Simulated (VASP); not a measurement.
# How long does r²SCAN take for Cd3In3O2?

The system is a crystal of composition Cd3In3O2. A run at the r²SCAN level (8 atoms, 8×8×4 k mesh) took 30 min in VASP, with 1 MPI rank on an AMD EPYC (Zen 5).

Cell: 8 atoms, space group P-4m2, edges of 4.031, 4.031 and 11.004 Å, angles of 90°, 22.35 Å³ per atom. Single points with forces, stress and fields on a grid, computed with VASP 6.6.1. Settings: an 8×8×4 k mesh; no spin polarisation.
- PBE (plane waves to 520 eV with PAW (Cd, In_d, O)): 3.4 min with 1 MPI rank on an AMD EPYC 9R45 (Zen 5); no gap, pressure 0.1 GPa, largest force 0.033 eV/Å
- r²SCAN (plane waves to 660 eV with PAW (Cd, In_d, O)): 30 min with 1 MPI rank on an AMD EPYC (Zen 5); no gap, pressure −2.4 GPa, largest force 0.259 eV/Å

No ratio is drawn from the two times, since the runs differ in hardware and settings. The time of r²SCAN includes a first step with PBE, which took 6.5 min.

Each step of the r²SCAN run was launched with `mpirun -np 1 vasp_std > vasp.out`.

Times are wall-clock times, each measured once on a host shared with other jobs, which makes it rough. The results hold for the settings shown, and need not be converged.
